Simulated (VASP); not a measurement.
# The cost of calculations on DyAs

The system is a crystal of composition DyAs. A run at the r²SCAN level (2 atoms, 11×11×11 k mesh) finished in 15 min in VASP, with 1 MPI rank on an Intel Xeon Platinum 8488C (Sapphire Rapids).

Cell: 2 atoms, space group Fm-3m, edges of 4.087 Å, angles of 60°, 24.14 Å³ per atom. Single points with populations, computed with VASP 6.6.1. Settings: spin-polarised.

| Method | Basis | k mesh | Gap (eV) | Pressure (GPa) | Net moment (μB) | Wall time | Hardware |
| --- | --- | --- | --- | --- | --- | --- | --- |
| PBE | PAW (As, Dy), 520 eV | 8×8×8 | none | 2.8 | 4.84 | 86 s | 1 MPI rank, Intel Xeon 6975P-C (Granite Rapids) |
| PBEsol | PAW (As, Dy), 900 eV | 19×19×19 | none | −1.1 | 4.87 | 35 min | 1 MPI rank, Intel Xeon 6975P-C (Granite Rapids) |
| r²SCAN | PAW (As, Dy), 800 eV | 11×11×11 | none | 2.5 | 4.86 | 15 min | 1 MPI rank, Intel Xeon Platinum 8488C (Sapphire Rapids) |

No ratio to PBE is drawn for r²SCAN, since the runs differ in hardware and settings. The time of r²SCAN includes a first step with PBE, which took 6.8 min.

The starting cell is the same as above. Relaxation of cell and atoms, run with VASP 6.6.1. Further output: populations. Settings: plane waves to 600 eV with PAW (As, Dy); an 8×8×8 k mesh; spin-polarised. r²SCAN took 18 min with 1 MPI rank on an Intel Xeon Platinum 8488C (Sapphire Rapids). Result: relaxed volume 24.74 Å³/atom, no gap, net moment 4.96 μB.

Each step of the r²SCAN (single point) run was launched with `mpirun -np 1 vasp_std > vasp.out`.

Times are wall-clock times, each measured once on a shared host, where other jobs can slow it. Some runs may not have reached the lowest state. Results belong to these settings; their convergence is not shown here.
